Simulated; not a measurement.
# SiNH5Cl: results and run times by method

SiNH5Cl (SMILES N[SiH3].[Cl-]) has 8 atoms, and is taken here with a charge of −1 and with spin multiplicity 1. A run at the CCSD(T)/def2-TZVPPD level (221 basis functions) took 54 s, on 4 threads of an Arm Neoverse V1. Every run below took under a minute.

Neighbour distances: Si–N 1.70 Å, Si–H 1.49 to 1.50 Å, N–H 1.01 to 1.04 Å. No bond of normal length joins Cl and SiNH5, which come within 2.14 Å. Single points, run with an electronic-structure code. Each one ran with 4 threads of an Arm Neoverse V1.

| Method | Basis | Energy (hartree) | Correlation energy (hartree) | HOMO–LUMO gap (eV) | Wall time | Notes |
| --- | --- | --- | --- | --- | --- | --- |
| PBE-D4 | def2-TZVPPD (221 functions) | −807.19427 | – | – | 1.7 s |  |
| revPBE-D4 | def2-TZVPPD (221 functions) | −807.45637 | – | – | 1.6 s |  |
| B97M-V | def2-TZVPPD (221 functions) | −807.40274 | – | – | 6.5 s |  |
| r²SCAN-D4 | def2-TZVPPD (221 functions) | −807.51476 | – | – | 3.6 s |  |
| HF | STO-3G (28 functions) | −796.74732 | – | – | 0.10 s |  |
| HSE06-D4 | def2-TZVPPD (221 functions) | −807.24710 | – | – | 2.3 s |  |
| PBE0-D4 | def2-TZVPPD (221 functions) | −807.26530 | – | 5.19 | 2.3 s |  |
| ωB97M-V | def2-TZVPPD (221 functions) | −807.52628 | – | – | 7.5 s |  |
| B2PLYP | def2-TZVPPD (221 functions) | −807.30930 | – | – | 4.3 s | 11 frozen orbitals |
| MP2 | def2-QZVPPD (383 functions) | −806.56388 | −0.61083 | – | 12 s | 11 frozen orbitals |
| CCSD(T) | def2-TZVPPD (221 functions) | −806.56357 | −0.63434 | – | 54 s | 11 frozen orbitals |

With matching settings and hardware, ωB97M-V/def2-TZVPPD took about 4.4 times as long as PBE-D4/def2-TZVPPD, B2PLYP/def2-TZVPPD about 2.5 times and CCSD(T)/def2-TZVPPD about 32 times. No ratio to PBE-D4/def2-TZVPPD is drawn for MP2/def2-QZVPPD, since the runs differ in settings.

The CCSD(T)/def2-TZVPPD run was launched with `dft run in.yaml --threads 4 --pin off --events-out ev --progress --plain --max-ram 9574MiB`.

Each time is the wall time of a single run on a shared host, where other jobs can slow it. The program was a development build of December 2026, and later builds may differ in speed. Unless noted, its times include a search for a lower state from other starts. The results hold for the settings shown, and need not be converged.
